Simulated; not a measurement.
# GeSiNH7S: results and run times by method

GeSiNH7S (SMILES [NH2][GeH2][SiH2]S) has 11 atoms, and is taken here as neutral and with spin multiplicity 1. A run at the CCSD(T)/def2-SVP level (117 basis functions) needed 7.5 s, on 2 threads of an Intel Xeon 6975P-C (Granite Rapids). Every run below took under ten seconds.

Neighbour distances include: Ge–Si 2.40 Å, Ge–N 1.84 Å, Si–S 2.16 Å, Ge–H 1.54 Å. Single points, run with an electronic-structure code. Hardware for each run: 2 threads of an Intel Xeon 6975P-C (Granite Rapids).

| Method | Basis | Energy (hartree) | Correlation energy (hartree) | Wall time | Notes |
| --- | --- | --- | --- | --- | --- |
| MP2 | def2-TZVPP (261 functions) | −2821.22520 | −0.78477 | 5.1 s | 20 frozen orbitals |
| CCSD(T) | def2-SVP (117 functions) | −2820.57306 | −0.71038 | 7.5 s | 20 frozen orbitals |

No cost ratio is given, since the runs differ in settings.

Another geometry was used too. Neighbour distances include: Ge–Si 2.33 Å, Ge–N 1.82 Å, Si–S 2.15 Å, Ge–H 1.51 to 1.53 Å. Single point, run with an electronic-structure code. Settings: def2-SVP (117 functions); no search from other starts. r²SCAN-D4 took 1.1 s on 2 threads of an Intel Xeon 6975P-C (Granite Rapids). Result: energy −2823.06602 hartree, HOMO–LUMO gap 4.98 eV.

The CCSD(T)/def2-SVP run was launched with `dft run input.yaml --threads 2 --pin off --max-ram 5220MiB --events-out events.jsonl --progress --plain --runs-dir runs`.

Each time is the wall time of a single run on a shared host, where other jobs can slow it. The program was a development build of December 2026, and later builds may differ in speed. Unless noted, its times include a search for a lower state from other starts. The results hold for the settings shown, and need not be converged.
